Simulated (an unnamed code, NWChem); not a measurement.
C2H5O2: results and run times by method

C2H5O2 (SMILES [O]CCO) has 9 atoms, and is taken here as neutral and with spin multiplicity 2. A geometry optimisation at the MP2/def2-TZVPP level (194 basis functions) needed 4.0 min in the unnamed code, on 2 threads of an Arm Neoverse V2.

Neighbour distances at the start: C–O 1.34 to 1.39 Å, C–C 1.56 Å, O–H 0.99 Å, C–H 1.11 to 1.13 Å. Geometry optimisations, run with the unnamed code. Settings: unrestricted.

Method     Basis                       Energy (hartree)  Dipole (D)  Wall time  Hardware
PBE-D4     def2-SVP (81 functions)     −229.14992        1.98        14 s       2 threads, Arm Neoverse V1
r²SCAN-D4  def2-TZVPP (194 functions)  −229.56271        1.71        72 s       4 threads, Arm Neoverse V2
HF         6-31G* (70 functions)       −228.30959        1.63        11 s       2 threads, Arm Neoverse V1
B3LYP-D4   def2-TZVPP (194 functions)  −229.69505        1.67        52 s       4 threads, Arm Neoverse V2
PBE0-D4    def2-TZVPP (194 functions)  −229.43084        1.66        8.8 min    2 threads, Intel Xeon at 2.5 GHz (Skylake/Cascade Lake)

No ratio to PBE-D4/def2-SVP is drawn for r²SCAN-D4/def2-TZVPP, B3LYP-D4/def2-TZVPP or PBE0-D4/def2-TZVPP, since the runs differ in hardware and settings.

Another geometry was used too. Neighbour distances: C–O 1.30 to 1.37 Å, C–C 1.62 Å, O–H 0.97 Å, C–H 1.09 to 1.11 Å. Single points, computed with NWChem 7.3.0. Settings: unrestricted.

Method  Basis                      Energy (hartree)  Dipole (D)  Notes
B3LYP   6-31G* (70 functions)      −229.57232        1.38        Cartesian functions; also forces
B2PLYP  6-311+G** (118 functions)  −229.44072        –           4 frozen orbitals

Neighbour distances at the start: C–O 1.34 to 1.40 Å, C–C 1.57 Å, O–H 0.96 Å, C–H 1.09 to 1.10 Å. Geometry optimisation, run with the unnamed code. Settings: def2-TZVPP (194 functions); unrestricted. MP2 (4 frozen orbitals) took 4.0 min on 2 threads of an Arm Neoverse V2. Result: energy −229.18004 hartree, correlation energy −0.76969 hartree.

The MP2/def2-TZVPP run was launched with:
    dft run input.yaml --threads 2 --pin off --max-ram 5120MiB --backend cpu --events-out ev --progress --plain --runs-dir out

Each time is the wall time of a single run on a shared host, where other jobs can slow it. The unnamed code was a development build of December 2026, and later builds may differ in speed. Unless noted, its times include a search for a lower state from other starts. Results belong to these settings; their convergence is not shown here.
